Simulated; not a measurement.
# How long does r²SCAN take for Ga7AlN8?

The system is a crystal of composition Ga7AlN8. A relaxation of cell and atoms at the r²SCAN level (16 atoms, 4×4×4 k mesh) took 47 s, on 8 threads of an Intel Xeon Platinum 8175M (Skylake). Every run below took under a minute.

Starting cell: 16 atoms, space group Cm, edges of 6.061, 6.061 and 6.359 Å, angles of 105.2°, 105.2° and 116.7°, 11.29 Å³ per atom. Relaxations of cell and atoms, computed with an electronic-structure code. Settings: a 4×4×4 k mesh; no spin polarisation.
- PBE (plane waves to 420 eV with PAW (an earlier set)): 17 s on 8 threads of an Intel Xeon Platinum 8488C (Sapphire Rapids); relaxed volume 11.61 Å³/atom, gap 1.99 eV
- PBEsol (plane waves to 420 eV with PAW (an earlier set)): 16 s on 8 threads of an Intel Xeon Platinum 8488C (Sapphire Rapids); relaxed volume 11.26 Å³/atom, gap 2.14 eV
- r²SCAN (plane waves to 500 eV with PAW (an earlier set)): 47 s on 8 threads of an Intel Xeon Platinum 8175M (Skylake); relaxed volume 11.25 Å³/atom, gap 2.64 eV

No ratio to PBE is drawn for r²SCAN, since the runs differ in hardware and settings.

The r²SCAN run was launched with `dft run input.yaml --threads 8 --pin off --max-ram 24576MiB --backend cpu --events-out ev --progress --plain --runs-dir out`.

Each time is the wall time of a single run on a shared host, where other jobs can slow it. The program was a development build of December 2026, and later builds may differ in speed. Gaps are read on the k mesh, which can miss the band edges. Results belong to these settings; their convergence is not shown here.
